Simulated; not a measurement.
# How long does CCSD(T) take for C4H8CuFS?

C4H8CuFS has 15 atoms, and is taken here as neutral and with spin multiplicity 1. A run at the CCSD(T)/def2-SVP level (159 basis functions) took 58 s, on 4 threads of an Arm Neoverse V1, building on an earlier run. Every run below took under a minute.

Neighbour distances include: Cu–S 2.15 Å, Cu–F 1.75 Å, C–S 1.86 to 1.88 Å, C–C 1.52 to 1.53 Å. Single points, run with an electronic-structure code. Settings: no search from other starts. Each run used 4 threads of an Arm Neoverse V1.

| Method | Basis | Energy (hartree) | Correlation energy (hartree) | HOMO–LUMO gap (eV) | Wall time | Notes |
| --- | --- | --- | --- | --- | --- | --- |
| PBE-D4 | def2-TZVP (285 functions) | −2295.27162 | – | 3.55 | 4.9 s | started from an earlier run |
| r²SCAN-D4 | def2-TZVP (285 functions) | −2295.80644 | – | 3.84 | 9.0 s | started from an earlier run |
| HF | 6-31G (101 functions) | −2291.62235 | – | 11.71 | 0.95 s |  |
| HSE06-D4 | def2-TZVP (285 functions) | −2295.28966 | – | 5.08 | 8.5 s | started from an earlier run |
| PBE0-D4 | def2-TZVP (285 functions) | −2295.31467 | – | 5.87 | 9.0 s | started from an earlier run |
| r²SCANh-D4 | def2-TZVP (285 functions) | −2295.76820 | – | 4.72 | 12 s | started from an earlier run |
| MP2 | def2-TZVP (285 functions) | −2293.72992 | −1.56007 | – | 8.5 s | 19 frozen orbitals; started from an earlier run |
| RPA@PBE | def2-TZVP (285 functions) | −2294.38182 | −2.33245 | – | 14 s | 19 frozen orbitals; started from an earlier run |
| CCSD(T) | def2-SVP (159 functions) | −2292.78599 | −1.28380 | – | 58 s | 19 frozen orbitals; started from an earlier run |

No ratio to PBE-D4/def2-TZVP is drawn for the higher levels, because of different settings or a start from an earlier run.

The CCSD(T)/def2-SVP run was launched with `dft run in.yaml --threads 4 --pin off --events-out ev --progress --plain --max-ram 4787MiB`.

Each time is the wall time of a single run on a shared host, where other jobs can slow it. The times of the program are those of a development build of December 2026. The results hold for the settings shown, and need not be converged.
